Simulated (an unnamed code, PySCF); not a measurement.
# How long does PBE0 take for C3H9FGe?

C3H9FGe (SMILES [CH3][GeH2][CH](C)F) has 14 atoms, and is taken here as neutral and with spin multiplicity 1. An NMR calculation at the PBE0/pcSseg-1 level (154 basis functions) needed 34 s in PySCF, on 1 thread of an Arm Neoverse N1.

Neighbour distances include: Ge–C 1.97 to 2.00 Å, C–F 1.40 Å, C–C 1.51 Å, Ge–H 1.50 to 1.51 Å. NMR calculation with field gradients, computed with PySCF 2.14.0 (with in-house routines). Settings: pcSseg-1 (154 functions); density fitting. PBE0 took 34 s on 1 thread of an Arm Neoverse N1. Result: mean C shielding 151.5 ppm, mean H shielding 29.57 ppm, HOMO–LUMO gap 9.08 eV.

Neighbour distances at the start include: Ge–C 1.89 to 1.95 Å, C–F 1.37 Å, C–C 1.47 Å, Ge–H 1.53 to 1.57 Å. Geometry optimisation, run with the unnamed code. Settings: def2-SVP (133 functions), HF. Result: energy −2293.21025 hartree, dipole 1.69 D.

Times are wall-clock times, each measured once on a host shared with other jobs, which makes it rough. The results hold for the settings shown, and need not be converged.
